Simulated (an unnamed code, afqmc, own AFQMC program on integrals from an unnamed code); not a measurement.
# GeH2O: results and run times by method

GeH2O has 4 atoms, and is taken here as neutral and with spin multiplicity 3, which need not be its ground state.

Neighbour distances: Ge–O 1.79 Å, Ge–H 1.60 Å, O–H 0.96 Å. Single points, run with the unnamed code.

| Method | Basis | Energy (hartree) | Correlation energy (hartree) | Wall time | Hardware | Notes |
| --- | --- | --- | --- | --- | --- | --- |
| PBE | cc-pVDZ (51 functions) | −2152.91616 | – | 1.4 s | 1 thread, Arm Neoverse V2 | unrestricted |
| r²SCAN | cc-pVDZ (51 functions) | −2153.26601 | – | 3.4 s | 1 thread, Arm Neoverse V2 | unrestricted |
| HF | cc-pVDZ (51 functions) | −2151.29534 | – | 0.72 s | 1 thread, Arm Neoverse V2 | unrestricted |
| B3LYP | cc-pVDZ (51 functions) | −2153.35666 | – | 1.8 s | 1 thread, Arm Neoverse V2 | unrestricted |
| PBE0 | cc-pVDZ (51 functions) | −2152.96846 | – | 1.9 s | 1 thread, Arm Neoverse V2 | unrestricted |
| ωB97M-V | cc-pVDZ (51 functions) | −2153.16686 | – | 8.5 s | 1 thread, Arm Neoverse V2 | unrestricted |
| PBE-QIDH | cc-pVDZ (51 functions) | −2152.55157 | – | 2.0 s | 1 thread, Arm Neoverse V2 | 15 frozen orbitals; unrestricted |
| MP2 | def2-mTZVP (66 functions) | −2151.61745 | −0.26888 | 4.8 s | 1 thread, Arm Neoverse V2 | 15 frozen orbitals; restricted open-shell |
| RPA@PBE | cc-pVDZ (51 functions) | −2151.69126 | −0.43243 | 2.9 s | 1 thread, Arm Neoverse V2 | 15 frozen orbitals; unrestricted |
| CCSD(T) | cc-pVDZ (51 functions) | −2151.57737 | −0.28203 | 4.2 s | 1 thread, Arm Neoverse V2 | 15 frozen orbitals; unrestricted |
| CCSD(T) | def2-QZVPP (206 functions) | −2151.79149 | −0.37821 | 16 s | 1 × NVIDIA H100 + 1 thread, AMD EPYC 7R13 (Zen 3) | 15 frozen orbitals; unrestricted |
| CCSDT(Q) | cc-pVDZ (51 functions) | −2151.57896 | −0.28362 | 25 s | 1 thread, Arm Neoverse V2 | 15 frozen orbitals; unrestricted |
| CCSDTQ | STO-3G (25 functions) | −2126.72754 | −0.08525 | 8.5 s | 1 thread, Arm Neoverse V2 | 15 frozen orbitals; unrestricted |

No ratio to PBE/cc-pVDZ is drawn for the higher levels, because of different hardware or settings or searches for a lower state. CCSDT(Q)/cc-pVDZ lies 1.59 millihartree below CCSD(T)/cc-pVDZ.

Neighbour distances: Ge–O 1.79 Å, Ge–H 1.60 Å, O–H 0.96 Å. The geometry need not be a minimum. Single point, computed with afqmc (an in-house AFQMC program). Settings: def2-TZVP (91 functions); unrestricted; 12 correlated electrons; integrals made beforehand. AFQMC/CISD (phaseless, with the CISD trial state; statistical error 0.19 millihartree) result: energy −2151.71392 hartree.

The AFQMC/CISD/def2-TZVP run was launched with `afqmc ham --method phaseless --trial cisd --walkers 2300 --populations 20 --least-time 60 --time-step 0.005 --steps-per-block 50 --equilibration-blocks 28 --max-blocks 4000 --target-error 0.00021 --factor-cut 1e-05 --start spin_pure --seed 9355 --release-times 0.24,0.51,0.99,1.62,2.4 --release-step 0.03 --release-every 3 --taylor-order 6`.

Each time is the wall time of a single run on a shared host, where other jobs can slow it. Other jobs may have used the GPU too. The times of the unnamed code are those of a development build of December 2026. Unless noted, its times include a search for a lower state from other starts. Results belong to these settings; their convergence is not shown here.
